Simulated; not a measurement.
# Timings for RbGeBr3: PBE, HSE06 and more

The system is a crystal of composition RbGeBr3. A run at the HSE06 level (5 atoms, 4×4×4 k mesh) needed 86 s, on 2 threads of an Arm Neoverse V2. Every run below took under five minutes.

Cell: 5 atoms, space group Pm-3m, edges of 5.518 Å, angles of 90°, 33.60 Å³ per atom. Single points with forces and stress, computed with an electronic-structure code. Settings: a 4×4×4 k mesh; no spin polarisation.
- PBE (plane waves to 420 eV with PAW; also fields on a grid): 2.5 s on 4 threads of an Arm Neoverse N1; gap 0.52 eV, pressure 0.9 GPa
- r²SCAN (plane waves to 500 eV with PAW): 2.5 s on 2 threads of an Intel Xeon Platinum 8581C (Emerald Rapids); gap 0.64 eV, pressure 0.0 GPa
- HSE06 (plane waves to 420 eV with PAW; also bands on a path and fields on a grid): 86 s on 2 threads of an Arm Neoverse V2; gap 0.99 eV, pressure 0.4 GPa

No ratio to PBE is drawn for r²SCAN or HSE06, since the runs differ in hardware and settings. The gap is 0.47 eV wider with HSE06 than with PBE.

Starting cell: 5 atoms, space group Pm-3m, edges of 5.595 Å, angles of 90°, 35.02 Å³ per atom. Relaxation of cell and atoms, computed with an electronic-structure code. Settings: plane waves to 500 eV with PAW; a 6×6×6 k mesh; no spin polarisation. r²SCAN took 63 s on 1 thread of an Arm Neoverse V1. Result: relaxed volume 33.26 Å³/atom, gap 0.59 eV.

The HSE06 run was launched with `dft run input.yaml --threads 2 --pin off --max-ram 2211MiB --backend cpu --events-out ev --progress --plain --runs-dir out`.

Each time is the wall time of a single run on a shared host, where other jobs can slow it. The program was a development build of December 2026, and later builds may differ in speed. Gaps are read on the k mesh, which can miss the band edges. The results hold for the settings shown, and need not be converged.
